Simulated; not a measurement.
# Timings for Be2Co: PBE and r²SCAN

The system is a crystal of composition Be2Co. A run at the r²SCAN level (3 atoms, 18×18×20 k mesh) took 76 s, on 1 thread of an Arm Neoverse V2. Every run below took under five minutes.

Cell: 3 atoms, space group P6/mmm, edges of 3.501, 3.501 and 2.391 Å, angles of 90°, 90° and 120°, 8.46 Å³ per atom. Single points with forces, stress, bands on a path, DOS, Bader charges and populations, run with an electronic-structure code. Settings: an 18×18×20 k mesh; no spin polarisation. Hardware for each run: 1 thread of an Arm Neoverse V2.

| Method | Basis | Gap (eV) | Pressure (GPa) | Wall time | Notes |
| --- | --- | --- | --- | --- | --- |
| PBE | PAW, 420 eV | none | 0.0 | 69 s | also fields on a grid |
| r²SCAN | PAW, 500 eV | none | −3.4 | 76 s |  |

No cost ratio is given, since the runs differ in settings.

The r²SCAN run was launched with `dft run input.yaml --threads 1 --pin off --max-ram 2560MiB --backend cpu --events-out ev --progress --plain --runs-dir out`.

Times are wall-clock times, each measured once on a shared host, where other jobs can slow it. The times of the program are those of a development build of December 2026. Results belong to these settings; their convergence is not shown here.
